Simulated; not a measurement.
# How long does PBE0 take for Cs4H3?

Cs4H3 has 7 atoms, and is taken here with a charge of −1 and with spin multiplicity 1. A run at the PBE0-D4/def2-TZVPD level (155 basis functions) finished in 4.4 s, on 4 threads of an Arm Neoverse V2, building on an earlier run. Every run below took under ten seconds.

Neighbour distances: Cs–Cs 4.38 to 5.53 Å, Cs–H 2.66 to 3.05 Å. Single points, run with an electronic-structure code. Settings: def2-TZVPD (155 functions); no search from other starts; core potential; started from an earlier run. Hardware for each run: 4 threads of an Arm Neoverse V2.
- PBE-D4: 4.1 s; energy −82.42993 hartree, HOMO–LUMO gap 0.03 eV
- r²SCAN-D4: 8.0 s; energy −82.42170 hartree, HOMO–LUMO gap 0.06 eV
- PBE0-D4: 4.4 s; energy −82.39746 hartree, HOMO–LUMO gap 0.38 eV

No ratio to PBE-D4 is drawn for r²SCAN-D4 or PBE0-D4, because of a start from an earlier run. The highest filled level lies above zero in at least one run, where the extra charge is then held only by the finite basis.

The PBE0-D4 run was launched with `dft run in.yaml --threads 4 --pin off --events-out ev --progress --plain --max-ram 3916MiB`.

Each time is the wall time of a single run on a shared host, where other jobs can slow it. The program was a development build of December 2026, and later builds may differ in speed. The results hold for the settings shown, and need not be converged.
